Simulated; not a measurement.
What r²SCAN and CCSD(T) cost for CHFInO

CHFInO (SMILES [CH][O].[F][In]) has 5 atoms, and is taken here as neutral and with spin multiplicity 2. A run at the CCSD(T)/def2-SVP level (73 basis functions) needed 14 s, on 1 thread of an Intel Xeon 6975P-C (Granite Rapids). Every run below took under a minute.

Neighbour distances: In–F 2.09 Å, C–O 1.19 Å, C–H 1.13 Å. No bond of normal length joins CHO and InF, which come within 2.33 Å. Single points, computed with an electronic-structure code. Settings: unrestricted; core potential. Hardware for each run: 1 thread of an Intel Xeon 6975P-C (Granite Rapids).

Method   Basis                       Energy (hartree)  Correlation energy (hartree)  Dipole (D)  Wall time  Notes
PBE0     def2-TZVPD (182 functions)  −403.77054        –                             3.13        7.5 s      also forces
MP2      def2-TZVPP (157 functions)  −402.94833        −0.90056                      –           6.3 s      7 frozen orbitals
CCSD(T)  def2-SVP (73 functions)     −402.37336        −0.59767                      –           14 s       7 frozen orbitals

No ratio to PBE0/def2-TZVPD is drawn for MP2/def2-TZVPP or CCSD(T)/def2-SVP, since the runs differ in settings.

Another geometry was used too. Neighbour distances: In–F 2.09 Å, C–O 1.18 Å, C–H 1.10 Å. No bond of normal length joins CHO and InF, which come within 2.20 Å. Single point, computed with an electronic-structure code. Settings: def2-SVP (73 functions); unrestricted; no search from other starts; core potential. r²SCAN-D4 took 1.9 s on 1 thread of an Intel Xeon 6975P-C (Granite Rapids). Result: energy −403.69259 hartree.

The CCSD(T)/def2-SVP run was launched with:
    dft run input.yaml --threads 1 --pin off --max-ram 2610MiB --events-out events.jsonl --progress --plain --runs-dir runs

Times are wall-clock times, each measured once on a host shared with other jobs, which makes it rough. The times of the program are those of a development build of December 2026. Unless noted, its times include a search for a lower state from other starts. The results hold for the settings shown, and need not be converged.
